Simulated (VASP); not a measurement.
# Rh3Pt: results and run times by method

The system is a crystal of composition Rh3Pt. A run at the r²SCAN level (4 atoms, 7×7×7 k mesh) took 1.9 min in VASP, with 1 MPI rank on an AMD EPYC 7R13 (Zen 3).

Cell: 4 atoms, space group Pm-3m, edges of 3.840 Å, angles of 90°, 14.16 Å³ per atom. Single points, computed with VASP 6.6.1. Settings: no spin polarisation.

| Method | Basis | k mesh | Gap (eV) | Pressure (GPa) | Wall time | Hardware | Notes |
| --- | --- | --- | --- | --- | --- | --- | --- |
| LDA | PAW (Pt, Rh_pv), 500 eV | 10×10×10 | none | −11.0 | 44 s | 1 MPI rank, AMD EPYC (Zen 5) | also fields on a grid |
| PBE | PAW (Pt, Rh_pv), 520 eV | 4×4×4 | none | 7.1 | 18 s | 1 MPI rank, AMD EPYC 7R13 (Zen 3) |  |
| r²SCAN | PAW (Pt, Rh_pv), 550 eV | 7×7×7 | none | −0.3 | 1.9 min | 1 MPI rank, AMD EPYC 7R13 (Zen 3) |  |

No ratio to PBE is drawn for r²SCAN, since the runs differ in settings. The time of r²SCAN includes a first step with PBE, which took 26 s.

Starting cell: 4 atoms, space group Pm-3m, edges of 3.840 Å, angles of 90°, 14.16 Å³ per atom. Relaxation of cell and atoms, run with VASP 6.6.1. Settings: plane waves to 550 eV with PAW (Pt, Rh_pv); a 7×7×7 k mesh; no spin polarisation. r²SCAN took 13 min with 1 MPI rank on a virtual AMD Turin. Result: relaxed volume 14.17 Å³/atom, no gap.

The time of r²SCAN includes a first relaxation with PBE, which took 75 s. A busy host probably lengthened the run of r²SCAN.

Each step of the r²SCAN (single point) run was launched with `mpirun -np 1 vasp_std > vasp.out`.

Times are wall-clock times, each measured once on a host shared with other jobs, which makes it rough. The results hold for the settings shown, and need not be converged.
